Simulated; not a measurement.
# LiBF4: results and run times by method

LiBF4 has 6 atoms, and is taken here as neutral and with spin multiplicity 1. A run at the CCSD(T)/def2-TZVPPD level (219 basis functions) took 1.9 min, on 4 threads of an Arm Neoverse V2. Every run below took under five minutes.

Neighbour distances: B–F 1.33 to 1.43 Å, Li–F 1.93 Å, Li–B 2.06 Å. Single points, run with an electronic-structure code. Each one ran with 4 threads of an Arm Neoverse V2.

| Method | Basis | Energy (hartree) | Correlation energy (hartree) | HOMO–LUMO gap (eV) | Wall time | Notes |
| --- | --- | --- | --- | --- | --- | --- |
| PBE-D4 | def2-TZVPPD (219 functions) | −431.79959 | – | – | 1.6 s |  |
| revPBE-D4 | def2-TZVPPD (219 functions) | −432.08918 | – | – | 1.5 s |  |
| B97M-V | def2-TZVPPD (219 functions) | −432.13206 | – | – | 5.5 s |  |
| r²SCAN-D4 | def2-TZVPPD (219 functions) | −432.06286 | – | – | 2.9 s |  |
| HF | STO-3G (30 functions) | −424.18335 | – | – | 0.10 s |  |
| B3LYP-D4 | def2-TZVPPD (219 functions) | −432.25663 | – | – | 1.9 s |  |
| PBE0-D4 | def2-TZVPPD (219 functions) | −431.80913 | – | 9.72 | 1.9 s |  |
| ωB97M-V | def2-TZVPPD (219 functions) | −432.13826 | – | – | 6.0 s |  |
| B2PLYP | def2-TZVPPD (219 functions) | −432.01323 | – | – | 4.0 s | 5 frozen orbitals |
| MP2 | def2-QZVPPD (362 functions) | −431.66389 | −1.25576 | – | 8.5 s | 5 frozen orbitals |
| CCSD(T) | def2-TZVPPD (219 functions) | −431.58218 | −1.19216 | – | 1.9 min | 5 frozen orbitals |

On like hardware and at like settings, ωB97M-V/def2-TZVPPD took about 3.9 times as long as PBE-D4/def2-TZVPPD, B2PLYP/def2-TZVPPD about 2.6 times and CCSD(T)/def2-TZVPPD about 74 times. No ratio to PBE-D4/def2-TZVPPD is drawn for MP2/def2-QZVPPD, since the runs differ in settings.

The CCSD(T)/def2-TZVPPD run was launched with `dft run in.yaml --threads 4 --pin off --events-out ev --progress --plain --max-ram 9574MiB`.

Times are wall-clock times, each measured once on a shared host, where other jobs can slow it. The times of the program are those of a development build of December 2026. Unless noted, its times include a search for a lower state from other starts. The results hold for the settings shown, and need not be converged.
